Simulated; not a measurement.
# The cost of calculations on Hf5S3

The system is a crystal of composition Hf5S3. A run at the r²SCAN level (8 atoms, 12×12×2 k mesh) finished in 2.7 min, on 1 thread of an Intel Xeon at 2.5 GHz (Skylake/Cascade Lake).

Cell: 8 atoms, space group P-6m2, edges of 3.355, 3.355 and 15.511 Å, angles of 90°, 90° and 120°, 18.90 Å³ per atom. Single points with forces and stress, run with an electronic-structure code. Settings: no spin polarisation.

| Method | Basis | k mesh | Gap (eV) | Pressure (GPa) | Largest force (eV/Å) | Wall time | Hardware |
| --- | --- | --- | --- | --- | --- | --- | --- |
| PBE | PAW, 420 eV | 6×6×2 | none | 0.1 | 0.029 | 52 s | 1 thread, AMD EPYC 7571 |
| r²SCAN | PAW, 500 eV | 12×12×2 | none | −1.2 | 0.032 | 2.7 min | 1 thread, Intel Xeon at 2.5 GHz (Skylake/Cascade Lake) |

No ratio is drawn from the two times, since the runs differ in hardware and settings.

The r²SCAN run was launched with `dft run input.yaml --threads 1 --pin off --max-ram 2560MiB --backend cpu --events-out ev --progress --plain --runs-dir out`.

Each time is the wall time of a single run on a shared host, where other jobs can slow it. The times of the program are those of a development build of December 2026. The results hold for the settings shown, and need not be converged.
